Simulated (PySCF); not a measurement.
C10H7BrO2 at 2 levels of theory: results, times and hardware

C10H7BrO2 (SMILES CC(=O)c1coc2ccc(Br)cc12) has 20 atoms, and is taken here as neutral and with spin multiplicity 1. An NMR calculation at the PBE0/6-31G* level (214 basis functions) finished in 54 s in PySCF, on 1 thread of an Arm Neoverse V1. Every run below took under five minutes.

Neighbour distances: C–Br 1.91 Å, C–O 1.21 to 1.35 Å, C–C 1.37 to 1.50 Å, C–H 1.07 to 1.09 Å. NMR calculation, computed with PySCF 2.14.0 (with in-house routines). Settings: 6-31G* (214 functions); density fitting. PBE0 took 54 s on 1 thread of an Arm Neoverse V1. Result: mean C shielding 73.6 ppm, mean H shielding 26.86 ppm, HOMO–LUMO gap 5.49 eV.

Another geometry was used too. Neighbour distances: C–Br 1.91 Å, C–O 1.21 to 1.36 Å, C–C 1.37 to 1.51 Å, C–H 1.08 to 1.09 Å. NMR calculation, computed with PySCF 2.14.0 (with in-house routines). Settings: 6-31G* (214 functions); density fitting. BP86 took 88 s on 1 thread of an Arm Neoverse V1. Result: mean C shielding 72.3 ppm, mean H shielding 26.91 ppm, HOMO–LUMO gap 3.27 eV.

Times are wall-clock times, each measured once on a host shared with other jobs, which makes it rough. Results belong to these settings; their convergence is not shown here.
